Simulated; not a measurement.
InSn20H30: results and run times by method

InSn20H30 has 51 atoms, and is taken here as neutral and with spin multiplicity 2. A run at the PBE0-D4/def2-SVP level (696 basis functions) finished in 32 s, on one NVIDIA H100 GPU and 4 threads of an AMD EPYC 7R13 (Zen 3), building on an earlier run. Every run below took under a minute.

Neighbour distances: Sn–Sn 2.81 to 2.85 Å, In–Sn 2.80 to 2.96 Å, Sn–H 1.73 to 1.75 Å, In–H 1.75 Å. Single points, computed with an electronic-structure code. Settings: def2-SVP (696 functions); unrestricted; no search from other starts; density fitting; core potential; started from an earlier run. Hardware for each run: one NVIDIA H100 GPU and 4 threads of an AMD EPYC 7R13 (Zen 3).

Method     Energy (hartree)  Dipole (D)  Wall time  Notes
PBE-D4     −4494.45938       1.57        17 s       also forces
revPBE-D4  −4495.58239       –           16 s
r²SCAN-D4  −4496.18023       –           19 s
PBE0-D4    −4494.70386       –           32 s

No ratio to PBE-D4 is drawn for r²SCAN-D4 or PBE0-D4, since the runs differ in settings.

The PBE0-D4 run was launched with:
    dft run in.yaml --threads 4 --pin off --events-out ev --progress --plain --max-ram 66560MiB --backend cuda --devices 0, --max-vram 37GiB

Each time is the wall time of a single run on a shared host, where other jobs can slow it. Other jobs may have used the GPU too. The times of the program are those of a development build of December 2026. The results hold for the settings shown, and need not be converged.
